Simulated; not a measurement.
# C5H5FOS at 2 levels of theory: results, times and hardware

C5H5FOS (SMILES O=CC1C=C(F)SC1) has 13 atoms, and is taken here as neutral and with spin multiplicity 1. A run at the r²SCAN-D4/def2-SVP level (141 basis functions) took 2.0 s, on 4 threads of an Arm Neoverse V1.

Neighbour distances include: C–S 1.76 to 1.83 Å, C–F 1.33 Å, C–O 1.19 Å, C–C 1.33 to 1.53 Å. Single points, run with an electronic-structure code. Hardware for each run: 4 threads of an Arm Neoverse V1.
- r²SCAN-D4 (def2-SVP, 141 functions; no search from other starts): 2.0 s; energy −766.13305 hartree
- HF (STO-3G, 49 functions): 0.22 s; energy −754.95279 hartree

No cost ratio is given, since the runs differ in settings.

The r²SCAN-D4/def2-SVP run was launched with `dft run input.yaml --threads 4 --pin off --max-ram 7830MiB --events-out events.jsonl --progress --plain --runs-dir runs`.

Times are wall-clock times, each measured once on a host shared with other jobs, which makes it rough. The program was a development build of December 2026, and later builds may differ in speed. Unless noted, its times include a search for a lower state from other starts. The results hold for the settings shown, and need not be converged.
